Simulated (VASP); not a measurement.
# How long does r²SCAN take for AuAl?

The system is a crystal of composition AuAl. A run at the r²SCAN level (4 atoms, 10×10×10 k mesh) finished in 1.9 min in VASP, on one NVIDIA H100 GPU and 1 MPI rank on an AMD EPYC 7R13 (Zen 3). Every run below took under ten minutes.

Starting cell: 2 atoms, space group R-3m, edges of 4.979 Å, angles of 33.6°, 16.79 Å³ per atom. Relaxation of cell and atoms, run with VASP 6.6.1. Settings: plane waves to 600 eV with PAW (Al, Au); a 12×12×12 k mesh; no spin polarisation. PBE took 6.1 min with 1 MPI rank on an Intel Xeon 6975P-C (Granite Rapids). Result: relaxed volume 17.36 Å³/atom, no gap.

Another cell: 4 atoms, space group R-3m, edges of 2.952, 2.952 and 9.051 Å, angles of 80.6°, 99.4° and 120°, 16.77 Å³ per atom. Single point with forces and stress, computed with VASP 6.6.1. Settings: plane waves to 520 eV with PAW (Al, Au); a 10×10×10 k mesh; no spin polarisation. r²SCAN took 1.9 min on one NVIDIA H100 GPU and 1 MPI rank on an AMD EPYC 7R13 (Zen 3). Result: no gap, pressure −1.5 GPa, largest force 0.656 eV/Å.

The forces show that the atoms are well away from equilibrium. The time of r²SCAN includes a first step with PBE, which took 42 s.

Each step of the r²SCAN run was launched with `mpirun -np 1 vasp_std > vasp.out`.

Times are wall-clock times, each measured once on a host shared with other jobs, which makes it rough. Results belong to these settings; their convergence is not shown here.
